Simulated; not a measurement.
# CH4SSe at 6 levels of theory: results, times and hardware

CH4SSe has 7 atoms, and is taken here as neutral and with spin multiplicity 1. A run at the CCSD(T)/def2-TZVPP level (177 basis functions) took 64 s, on 2 threads of an Arm Neoverse V1.

Neighbour distances include: Se–S 2.47 Å, C–S 1.63 Å, Se–H 1.47 Å, S–H 1.34 Å. Single points, run with an electronic-structure code. Settings: def2-TZVPP (177 functions). Each one ran with 2 threads of an Arm Neoverse V1.

| Method | Energy (hartree) | Correlation energy (hartree) | HOMO–LUMO gap (eV) | Wall time | Notes |
| --- | --- | --- | --- | --- | --- |
| PBE-D4 | −2839.64255 | – | – | 2.2 s |  |
| r²SCAN-D4 | −2840.15815 | – | – | 4.6 s |  |
| B3LYP-D4 | −2840.28483 | – | – | 3.1 s |  |
| PBE0-D4 | −2839.74758 | – | 4.29 | 3.0 s |  |
| ωB97M-V | −2840.02098 | – | – | 9.5 s |  |
| CCSD(T) | −2838.21400 | −0.71229 | – | 64 s | 15 frozen orbitals |

On like hardware and at like settings, r²SCAN-D4 took about 2.1 times as long as PBE-D4, ωB97M-V about 4.3 times and CCSD(T) about 29 times.

The CCSD(T) run was launched with `dft run in.yaml --threads 2 --pin off --events-out ev --progress --plain --max-ram 4352MiB`.

Each time is the wall time of a single run on a host shared with other jobs, which makes it rough. The times of the program are those of a development build of December 2026. Unless noted, its times include a search for a lower state from other starts. The results hold for the settings shown, and need not be converged.
